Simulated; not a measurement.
# C4H6Br2: results and run times by method

C4H6Br2 (SMILES CC(Br)=CCBr) has 12 atoms, and is taken here as neutral and with spin multiplicity 1. A run at the CCSD(T)/def2-SVP level (150 basis functions) finished in 44 s, on 4 threads of an Arm Neoverse V2. Every run below took under a minute.

Neighbour distances: C–Br 1.90 to 1.96 Å, C–C 1.34 to 1.49 Å, C–H 1.10 Å. Single points, run with an electronic-structure code. Hardware for each run: 4 threads of an Arm Neoverse V2.
- MP2 (def2-TZVPP, 304 functions; 22 frozen orbitals): 11 s; energy −5301.06046 hartree, correlation energy −1.22403 hartree
- CCSD(T) (def2-SVP, 150 functions; 22 frozen orbitals): 44 s; energy −5300.12052 hartree, correlation energy −1.08782 hartree

No cost ratio is given, since the runs differ in settings.

Another geometry was used too. Neighbour distances: C–Br 1.92 to 1.98 Å, C–C 1.33 to 1.49 Å, C–H 1.08 to 1.09 Å. Single point, computed with an electronic-structure code. Settings: def2-SVP (150 functions); no search from other starts. r²SCAN-D4 took 2.0 s on 4 threads of an Arm Neoverse V2. Result: energy −5303.48605 hartree.

The CCSD(T)/def2-SVP run was launched with `dft run input.yaml --threads 4 --pin off --max-ram 7830MiB --events-out events.jsonl --progress --plain --runs-dir runs`.

Each time is the wall time of a single run on a shared host, where other jobs can slow it. The program was a development build of December 2026, and later builds may differ in speed. Unless noted, its times include a search for a lower state from other starts. The results hold for the settings shown, and need not be converged.
